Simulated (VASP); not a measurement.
# Timings for Mg15ZnO16: PBEsol and HSE06

The system is a periodic cell of composition Mg15ZnO16. A run at the HSE06 level (128 atoms, 1×1×1 k mesh) needed 14 min in VASP, on one NVIDIA H100 GPU and 1 MPI rank on an AMD EPYC 7R13 (Zen 3).

Cell: 128 atoms, space group P1, edges of 11.929 Å, angles of 60°, 9.38 Å³ per atom. Single points with forces and stress, run with VASP 6.6.1. Settings: plane waves to 520 eV with PAW (Mg, O, Zn); no spin polarisation. Hardware for each run: one NVIDIA H100 GPU and 1 MPI rank on an AMD EPYC 7R13 (Zen 3).

| Method | k mesh | Gap (eV) | Pressure (GPa) | Largest force (eV/Å) | Wall time | Notes |
| --- | --- | --- | --- | --- | --- | --- |
| PBEsol | 1×1×1 shifted | 4.74 | −0.4 | 0.086 | 5.9 min | also fields on a grid |
| HSE06 | 1×1×1 | 5.89 | −1.5 | 0.115 | 14 min | PRECFOCK = Fast |

No cost ratio is given, since the runs differ in settings. The time of HSE06 includes a first step with PBE, which took 2.6 min.

Each step of the HSE06 run was launched with `mpirun -np 1 vasp_gam > vasp.out`.

Times are wall-clock times, each measured once on a host shared with other jobs, which makes it rough. Other jobs may have used the GPU too. Gaps are read on the k mesh, which can miss the band edges. The results hold for the settings shown, and need not be converged.
